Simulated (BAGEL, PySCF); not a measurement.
# The cost of calculations on C4H4F

C4H4F has 9 atoms, and is taken here with a charge of +1 and with spin multiplicity 1. A run at the MP2/aug-cc-pVDZ level (151 basis functions) took 12 s in PySCF, on 1 thread of an Arm Neoverse V1. Every run below took under a minute.

Neighbour distances: C–F 1.38 Å, C–C 1.35 to 1.49 Å, C–H 1.06 to 1.09 Å. Single points, computed with BAGEL 1.2.2. Settings: cc-pVDZ (90 functions); density fitting with qzvpp-jkfit. Each run used 1 thread of an Arm Neoverse V1.

| Method | Energy (hartree) | HOMO–LUMO gap (eV) | Wall time |
| --- | --- | --- | --- |
| HF | −252.82787 | 11.13 | 1.5 s |
| B3LYP | −254.23195 | 3.45 | 10 s |
| PBE0 | −253.95076 | 3.87 | 9.0 s |

No ratio to HF is drawn for B3LYP or PBE0, because of a very short run.

The geometry is the same as above. Single point, computed with PySCF 2.14.0. Settings: aug-cc-pVDZ (151 functions). MP2 (2 frozen orbitals) took 12 s on 1 thread of an Arm Neoverse V1. Result: energy −253.55687 hartree, correlation energy −0.71454 hartree.

The MP2/aug-cc-pVDZ run was launched with `OMP_NUM_THREADS=1 python calc.py`.

Each time is the wall time of a single run on a shared host, where other jobs can slow it. Results belong to these settings; their convergence is not shown here.
